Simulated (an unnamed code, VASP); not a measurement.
How long does HSE06 take for Li3Pb?

The system is a crystal of composition Li3Pb. A run at the HSE06 level (4 atoms, 4×4×4 k mesh) took 22 min in VASP, with 1 MPI rank on an Intel Xeon Platinum 8375C (Ice Lake).

Cell: 4 atoms, space group Fm-3m, edges of 4.728 Å, angles of 60°, 18.69 Å³ per atom. Single points, run with VASP 6.6.1. Settings: no spin polarisation.

Method  Basis                      k mesh  Gap (eV)  Pressure (GPa)  Wall time  Hardware
PBE     PAW (Li_sv, Pb_d), 520 eV  6×6×6   none      –               16 s       1 MPI rank, AMD EPYC 9R14 (Zen 4)
r²SCAN  PAW (Li_sv, Pb_d), 520 eV  6×6×6   none      –               2.4 min    1 MPI rank, Intel Xeon Platinum 8259CL (Cascade Lake)
HSE06   PAW (Li_sv, Pb_d), 650 eV  4×4×4   none      −0.8            22 min     1 MPI rank, Intel Xeon Platinum 8375C (Ice Lake)

No ratio to PBE is drawn for r²SCAN or HSE06, since the runs differ in hardware and settings. The times of r²SCAN and HSE06 include a first step with PBE, which took 17 s and 13 s.

The starting cell is the same as above. Relaxations of cell and atoms, computed with the unnamed code. Settings: a 12×12×12 k mesh; no spin polarisation.

Method  Basis        Relaxed volume (Å³/atom)  Gap (eV)
PBE     PAW, 420 eV  18.81                     none
r²SCAN  PAW, 500 eV  18.52                     none

Each step of the HSE06 run was launched with:
    mpirun -np 1 vasp_std > vasp.out

Times are wall-clock times, each measured once on a host shared with other jobs, which makes it rough. The unnamed code was a development build of December 2026. The results hold for the settings shown, and need not be converged.
